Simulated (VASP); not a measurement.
# Timings for AlHO2: PBE, r²SCAN and more

The system is a crystal of composition AlHO2. A run at the r²SCAN level (8 atoms, 7×7×7 k mesh) needed 7.5 min in VASP, with 1 MPI rank on an AMD EPYC 7R13 (Zen 3).

Cell: 8 atoms, space group Pmc2_1, edges of 3.821, 3.908 and 3.899 Å, angles of 90°, 7.28 Å³ per atom. Single points with forces and stress, run with VASP 6.6.1. Settings: a 7×7×7 k mesh; no spin polarisation.

| Method | Basis | Gap (eV) | Pressure (GPa) | Largest force (eV/Å) | Wall time | Hardware | Notes |
| --- | --- | --- | --- | --- | --- | --- | --- |
| LDA | PAW (Al, H, O), 520 eV | 4.73 | −8.4 | 0.409 | 45 s | 1 MPI rank, Intel Xeon Platinum 8488C (Sapphire Rapids) |  |
| PBE | PAW (Al, H, O), 520 eV | 4.79 | 1.5 | 0.069 | 43 s | 1 MPI rank, Intel Xeon 6975P-C (Granite Rapids) |  |
| r²SCAN | PAW (Al, H, O), 580 eV | 5.75 | −6.1 | 0.421 | 7.5 min | 1 MPI rank, AMD EPYC 7R13 (Zen 3) | also field gradients |

No ratio to PBE is drawn for r²SCAN, since the runs differ in hardware and settings. The time of r²SCAN includes a first step with PBE, which took 72 s.

Each step of the r²SCAN run was launched with `mpirun -np 1 vasp_std > vasp.out`.

Each time is the wall time of a single run on a host shared with other jobs, which makes it rough. Gaps are read on the k mesh, which can miss the band edges. Results belong to these settings; their convergence is not shown here.
